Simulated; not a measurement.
# Ga15AlAs16 at 2 levels of theory: results, times and hardware

The system is a periodic cell of composition Ga15AlAs16. A run at the HSE06 level (64 atoms, 1×1×1 k mesh) took 46 s, on one NVIDIA GB300 GPU and 8 threads of an Arm Neoverse V2.

Cell: 64 atoms, edges of 11.320 Å, angles of 90°, 22.67 Å³ per atom. Single point with forces, populations and analysis of states, computed with an electronic-structure code. Settings: plane waves to 420 eV with PAW; a 1×1×1 k mesh; no spin polarisation. HSE06 took 46 s on one NVIDIA GB300 GPU and 8 threads of an Arm Neoverse V2. Result: gap 1.52 eV, largest force 0.080 eV/Å.

Starting cell: 64 atoms, space group P1, edges of 11.322 Å, angles of 90°, 22.68 Å³ per atom. Relaxation of the atoms and part of the cell, run with an electronic-structure code. Further output: populations. Settings: plane waves to 420 eV with PAW; a 1×1×1 shifted k mesh; no spin polarisation; symmetry off. PBEsol took 7.3 s on one NVIDIA GB300 GPU and 8 threads of an Arm Neoverse V2. Result: relaxed volume 22.67 Å³/atom, gap 1.32 eV.

The HSE06 run was launched with `dft run in.yaml --threads 8 --pin off --max-ram 118750MiB --runs-dir r --events-out ev --progress --plain --backend cuda --devices 0,`.

Each time is the wall time of a single run on a host shared with other jobs, which makes it rough. Other jobs may have used the GPU too. The times of the program are those of a development build of December 2026. Gaps are read on the k mesh, which can miss the band edges. The results hold for the settings shown, and need not be converged.
